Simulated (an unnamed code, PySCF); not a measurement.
# How long does LC-ωPBE take for C6H7NO?

C6H7NO (SMILES Cn1cccc1C=O) has 15 atoms, and is taken here as neutral and with spin multiplicity 1. An NMR calculation at the LC-ωPBE/pcSseg-1 level (171 basis functions) finished in 42 s in PySCF, on 1 thread of an Arm Neoverse V1.

Neighbour distances: C–O 1.21 Å, C–N 1.34 to 1.43 Å, C–C 1.38 to 1.43 Å, C–H 1.07 to 1.11 Å. Single points, computed with the unnamed code. Hardware for each run: 2 threads of an Intel Xeon at 2.5 GHz (Skylake/Cascade Lake).
- r²SCAN-D4 (def2-SVP, 147 functions; no search from other starts): energy −362.34681 hartree, HOMO–LUMO gap 3.88 eV
- HF (STO-3G, 47 functions): energy −356.03273 hartree

Another geometry was used too. Neighbour distances: C–O 1.21 Å, C–N 1.34 to 1.44 Å, C–C 1.38 to 1.43 Å, C–H 1.07 to 1.11 Å. NMR calculation, computed with PySCF 2.14.0 (with in-house routines). Settings: pcSseg-1 (171 functions); density fitting. LC-ωPBE took 42 s on 1 thread of an Arm Neoverse V1. Result: mean C shielding 63.8 ppm, mean H shielding 25.74 ppm, HOMO–LUMO gap 10.07 eV.

The r²SCAN-D4/def2-SVP run was launched with `dft run input.yaml --threads 2 --pin off --max-ram 5220MiB --events-out events.jsonl --progress --plain --runs-dir runs`.

Each time is the wall time of a single run on a host shared with other jobs, which makes it rough. Results belong to these settings; their convergence is not shown here.
